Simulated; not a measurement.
How long does CCSD(T) take for VHSOClF?

VHSOClF (SMILES [OH][V]([F])(=[S])[Cl]) has 6 atoms, and is taken here as neutral and with spin multiplicity 1. A run at the CCSD(T)/def2-TZVPP level (224 basis functions) took 62 s, on 4 threads of an Intel Xeon 6975P-C (Granite Rapids). Every run below took under five minutes.

Neighbour distances include: V–Cl 2.14 Å, V–S 1.99 Å, V–F 1.72 Å, V–O 1.73 Å. Single points, computed with an electronic-structure code. Each one ran with 4 threads of an Intel Xeon 6975P-C (Granite Rapids).

Method     Basis                       Energy (hartree)  Correlation energy (hartree)  HOMO–LUMO gap (eV)  Dipole (D)  Wall time  Notes
LDA        def2-TZVPP (224 functions)  −1972.26540       –                             2.67                –           0.95 s
BLYP-D4    def2-TZVPP (224 functions)  −1978.44099       –                             2.67                –           1.4 s
B97M-V     def2-TZVPP (224 functions)  −1977.86472       –                             3.02                –           3.9 s
r²SCAN-D4  def2-TZVPP (224 functions)  −1978.23604       –                             2.97                2.33        2.9 s      also forces
HSE06-D4   def2-TZVPP (224 functions)  −1977.65222       –                             3.96                –           2.7 s
LC-ωPBE    def2-TZVPP (224 functions)  −1977.80253       –                             9.43                –           1.9 s
PBE0-D4    def2-TZVPP (224 functions)  −1977.68194       –                             4.74                –           2.5 s
B2PLYP     def2-TZVPP (224 functions)  −1977.88141       –                             –                   –           4.0 s      17 frozen orbitals
MP2        def2-QZVPP (377 functions)  −1976.62741       −1.64224                      –                   –           44 s       17 frozen orbitals
RPA@PBE    def2-TZVPP (224 functions)  −1977.01191       −2.20013                      –                   –           3.1 s      17 frozen orbitals
CCSD(T)    def2-TZVPP (224 functions)  −1976.48271       −1.54724                      –                   –           62 s       17 frozen orbitals

On like hardware and at like settings, B2PLYP/def2-TZVPP took about 2.7 times as long as BLYP-D4/def2-TZVPP, RPA@PBE/def2-TZVPP about 2.1 times and CCSD(T)/def2-TZVPP about 42 times. No ratio to BLYP-D4/def2-TZVPP is drawn for r²SCAN-D4/def2-TZVPP or MP2/def2-QZVPP, since the runs differ in settings.

The CCSD(T)/def2-TZVPP run was launched with:
    dft run in.yaml --threads 4 --pin off --events-out ev --progress --plain --max-ram 10444MiB

Times are wall-clock times, each measured once on a host shared with other jobs, which makes it rough. The times of the program are those of a development build of December 2026. Unless noted, its times include a search for a lower state from other starts. Results belong to these settings; their convergence is not shown here.
